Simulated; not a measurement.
# Timings for CH6BFMgSi: HF and r²SCAN

CH6BFMgSi (SMILES BC[SiH2][Mg][F]) has 11 atoms, and is taken here as neutral and with spin multiplicity 1. A run at the r²SCAN-D4/def2-SVP level (108 basis functions) finished in 2.3 s, on 2 threads of an Arm Neoverse V1.

Neighbour distances include: Mg–Si 2.43 Å, Mg–F 1.71 Å, Si–C 1.93 Å, B–C 1.54 Å. Single points, computed with an electronic-structure code. Each one ran with 2 threads of an Arm Neoverse V1.
- r²SCAN-D4 (def2-SVP, 108 functions; no search from other starts): 2.3 s; energy −655.59172 hartree
- HF (STO-3G, 39 functions): 0.16 s; energy −646.06718 hartree

No ratio is drawn from the two times, since the runs differ in settings.

The r²SCAN-D4/def2-SVP run was launched with `dft run input.yaml --threads 2 --pin off --max-ram 4350MiB --events-out events.jsonl --progress --plain --runs-dir runs`.

Each time is the wall time of a single run on a shared host, where other jobs can slow it. The program was a development build of December 2026, and later builds may differ in speed. Unless noted, its times include a search for a lower state from other starts. The results hold for the settings shown, and need not be converged.
